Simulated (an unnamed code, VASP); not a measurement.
# The cost of calculations on Ga4As3P

The system is a crystal of composition Ga4As3P. A run at the HSE06 level (8 atoms, 4×2×2 k mesh) finished in 2.1 min in the unnamed code, on 4 threads of an Arm Neoverse V1.

Cell: 8 atoms, space group Amm2, edges of 3.970, 6.871 and 6.871 Å, angles of 70.6°, 90° and 90°, 22.09 Å³ per atom. Single points with forces, stress and bands on a path, computed with the unnamed code. Settings: no spin polarisation. Each one ran with 4 threads of an Arm Neoverse V1.
- PBE (plane waves to 420 eV with PAW; 6×4×4 mesh): 28 s; gap 0.74 eV, pressure 2.7 GPa, largest force 0.052 eV/Å
- r²SCAN (plane waves to 500 eV with PAW; 6×4×4 mesh): 23 s; gap 1.23 eV, pressure 0.0 GPa, largest force 0.001 eV/Å
- HSE06 (plane waves to 420 eV with PAW; 4×2×2 mesh): 2.1 min; gap 1.66 eV, pressure 0.6 GPa, largest force 0.059 eV/Å
- PBE0 (plane waves to 420 eV with PAW; 4×2×2 mesh): 1.9 min; gap 2.31 eV, pressure 0.4 GPa, largest force 0.057 eV/Å

No ratio to PBE is drawn for r²SCAN, HSE06 or PBE0, since the runs differ in settings.

Starting cell: 8 atoms, space group Amm2, edges of 4.022, 6.957 and 6.957 Å, angles of 70.6°, 90° and 90°, 22.95 Å³ per atom. Relaxation of cell and atoms, computed with VASP 6.6.1. Settings: plane waves to 600 eV with PAW (As, Ga_d, P); a 6×4×4 k mesh; no spin polarisation. r²SCAN result: relaxed volume 22.10 Å³/atom, gap 1.20 eV.

The HSE06 run was launched with `dft run input.yaml --threads 4 --pin off --max-ram 6451MiB --backend cpu --events-out ev --progress --plain --runs-dir out`.

Each time is the wall time of a single run on a host shared with other jobs, which makes it rough. The unnamed code was a development build of December 2026, and later builds may differ in speed. Gaps are read on the k mesh, which can miss the band edges. Results belong to these settings; their convergence is not shown here.
